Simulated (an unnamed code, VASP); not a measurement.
# Timings for MnPt: PBE, B3LYP and more

The system is a crystal of composition MnPt. A relaxation of cell and atoms at the B3LYP level (2 atoms, 5×5×4 k mesh) finished in 2.4 min in the unnamed code, on 2 threads of an Intel Xeon Platinum 8375C (Ice Lake).

Starting cell: 2 atoms, space group P4/mmm, edges of 2.830, 2.830 and 3.660 Å, angles of 90°, 14.66 Å³ per atom. Relaxations of cell and atoms, run with the unnamed code. Settings: spin-polarised.

| Method | Basis | k mesh | Relaxed volume (Å³/atom) | Gap (eV) | Net moment (μB) | Wall time | Hardware | Notes |
| --- | --- | --- | --- | --- | --- | --- | --- | --- |
| PBE | PAW, 420 eV | 8×8×6 | 15.11 | none | 4.39 | 19 s | 2 threads, Arm Neoverse V1 | also populations |
| r²SCAN | PAW, 500 eV | 14×14×12 | 14.97 | none | 4.49 | 4.5 min | 1 thread, Intel Xeon at 2.7 GHz | also populations |
| HF | PAW, 420 eV | 5×5×4 | 17.62 | none | 4.82 | 1.8 min | 1 × NVIDIA H100 + 2 threads, AMD EPYC 7R13 (Zen 3) |  |
| B3LYP | PAW, 420 eV | 5×5×4 | 15.81 | none | 4.50 | 2.4 min | 2 threads, Intel Xeon Platinum 8375C (Ice Lake) |  |
| HSE06 | PAW, 420 eV | 5×5×4 | 15.38 | none | 4.71 | 99 s | 2 threads, Arm Neoverse V2 | also fields on a grid |
| PBE0 | PAW, 420 eV | 5×5×4 | 15.17 | none | 4.50 | 4.5 min | 1 × NVIDIA H100 + 2 threads, AMD EPYC 7R13 (Zen 3) |  |

No ratio to PBE is drawn for the higher levels, since the runs differ in hardware and settings.

The cell is the same as at the start above. Single points with forces, stress and populations, computed with VASP 6.6.1. Settings: spin-polarised. Hardware for each run: 1 MPI rank on an Intel Xeon Platinum 8375C (Ice Lake).

| Method | Basis | k mesh | Gap (eV) | Pressure (GPa) | Net moment (μB) | Notes |
| --- | --- | --- | --- | --- | --- | --- |
| PBE | PAW (Mn_pv, Pt), 500 eV | 9×9×7 | none | 4.6 | 4.19 |  |
| r²SCAN | PAW (Mn_pv, Pt), 550 eV | 9×9×7 | none | 4.8 | 4.41 | also fields on a grid |
| r²SCAN50 | PAW (Mn_pv, Pt), 440 eV | 5×5×4 | none | 7.2 | 4.50 |  |

The B3LYP run was launched with `dft run input.yaml --threads 2 --pin off --max-ram 5632MiB --backend cpu --events-out ev --progress --plain --runs-dir out`.

Times are wall-clock times, each measured once on a host shared with other jobs, which makes it rough. Other jobs may have used the GPU too. The unnamed code was a development build of December 2026, and later builds may differ in speed. With spin, its times can include a search for a lower state. Some runs may not have reached the lowest state. Results belong to these settings; their convergence is not shown here.
